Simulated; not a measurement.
BGeHO at 10 levels of theory: results, times and hardware

BGeHO has 4 atoms, and is taken here as neutral and with spin multiplicity 3, which need not be its ground state. A run at the CCSDT(Q)/cc-pVTZ level (117 basis functions) took 67 s, on one NVIDIA H100 GPU and 2 threads of an AMD EPYC 7R13 (Zen 3).

Neighbour distances: Ge–O 1.84 Å, B–O 1.28 Å, Ge–H 1.60 Å. Single points, run with an electronic-structure code. Settings: cc-pVTZ (117 functions); unrestricted.

Method    Energy (hartree)  Correlation energy (hartree)  Dipole (D)  Wall time  Hardware                                            Notes
PBE       −2177.21596       –                             –           11 s       1 × NVIDIA H100 + 2 threads, AMD EPYC 7R13 (Zen 3)
r²SCAN    −2177.58485       –                             1.47        11 s       1 × NVIDIA H100 + 2 threads, AMD EPYC 7R13 (Zen 3)  also forces
HF        −2175.50181       –                             –           10 s       1 thread, AMD EPYC 7R13 (Zen 3)
B3LYP     −2177.69878       –                             –           11 s       1 × NVIDIA H100 + 2 threads, AMD EPYC 7R13 (Zen 3)
BHLYP     −2177.57816       –                             –           7.0 s      1 × NVIDIA H100 + 2 threads, AMD EPYC 7R13 (Zen 3)
PBE0      −2177.26287       –                             2.58        9.5 s      1 × NVIDIA H100 + 2 threads, AMD EPYC 7R13 (Zen 3)  also forces
B2PLYP    −2177.16135       –                             –           7.0 s      1 × NVIDIA H100 + 2 threads, AMD EPYC 7R13 (Zen 3)  16 frozen orbitals
RPA@PBE   −2176.11518       −0.69188                      –           9.5 s      1 × NVIDIA H100 + 2 threads, AMD EPYC 7R13 (Zen 3)  16 frozen orbitals
CCSD(T)   −2175.92009       −0.41825                      –           17 s       1 × NVIDIA H100 + 2 threads, AMD EPYC 7R13 (Zen 3)  16 frozen orbitals; also forces
CCSDT(Q)  −2175.92208       −0.42024                      –           67 s       1 × NVIDIA H100 + 2 threads, AMD EPYC 7R13 (Zen 3)  16 frozen orbitals

No ratio to PBE is drawn for the higher levels, because of different settings or searches for a lower state. CCSDT(Q) lies 1.99 millihartree below CCSD(T).

The CCSDT(Q) run was launched with:
    dft run in.yaml --threads 2 --pin off --events-out ev --progress --plain --max-ram 24576MiB --backend cuda --devices 0, --max-vram 18GiB

Each time is the wall time of a single run on a shared host, where other jobs can slow it. Other jobs may have used the GPU too. The program was a development build of December 2026, and later builds may differ in speed. Unless noted, its times include a search for a lower state from other starts. Results belong to these settings; their convergence is not shown here.
